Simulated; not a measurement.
The cost of calculations on CuB6

CuB6 has 7 atoms, and is taken here with a charge of −1 and with spin multiplicity 1. A run at the CCSD(T)/def2-TZVPD level (270 basis functions) needed 18 min, on 4 threads of an Intel Xeon Platinum 8259CL (Cascade Lake), building on an earlier run.

Neighbour distances: Cu–B 1.94 to 2.41 Å, B–B 1.62 to 2.02 Å. Single points, run with an electronic-structure code. Settings: no search from other starts.

Method     Basis                       Energy (hartree)  Correlation energy (hartree)  HOMO–LUMO gap (eV)  Wall time  Hardware                                              Notes
PBE-D4     def2-TZVPD (270 functions)  −1789.01654       –                             0.49                5.5 s      4 threads, Arm Neoverse V2                            started from an earlier run; also forces
r²SCAN-D4  def2-TZVPD (270 functions)  −1789.36417       –                             0.65                10 s       4 threads, Arm Neoverse V2                            started from an earlier run
HF         STO-3G (48 functions)       −1766.06217       –                             7.65                0.40 s     4 threads, Arm Neoverse V2
HSE06-D4   def2-TZVPD (270 functions)  −1788.99511       –                             1.27                7.0 s      4 threads, Arm Neoverse V2                            started from an earlier run
LC-ωPBE    def2-TZVPD (270 functions)  −1789.05288       –                             5.94                14 s       4 threads, Arm Neoverse V2                            started from an earlier run
PBE0-D4    def2-TZVPD (270 functions)  −1789.00844       –                             2.00                8.5 s      4 threads, Arm Neoverse V2                            started from an earlier run
RPA@PBE    def2-TZVPD (270 functions)  −1788.21520       −1.60621                      –                   12 s       4 threads, Arm Neoverse V2                            15 frozen orbitals; started from an earlier run
CCSD(T)    def2-TZVPD (270 functions)  −1787.84195       −1.12409                      –                   18 min     4 threads, Intel Xeon Platinum 8259CL (Cascade Lake)  15 frozen orbitals; started from an earlier run

No ratio to PBE-D4/def2-TZVPD is drawn for the higher levels, since the runs differ in hardware or settings. The highest filled level lies above zero in at least one run, where the extra charge is then held only by the finite basis.

The CCSD(T)/def2-TZVPD run was launched with:
    dft run in.yaml --threads 4 --pin off --events-out ev --progress --plain --max-ram 4787MiB

Times are wall-clock times, each measured once on a host shared with other jobs, which makes it rough. The program was a development build of December 2026, and later builds may differ in speed. The results hold for the settings shown, and need not be converged.
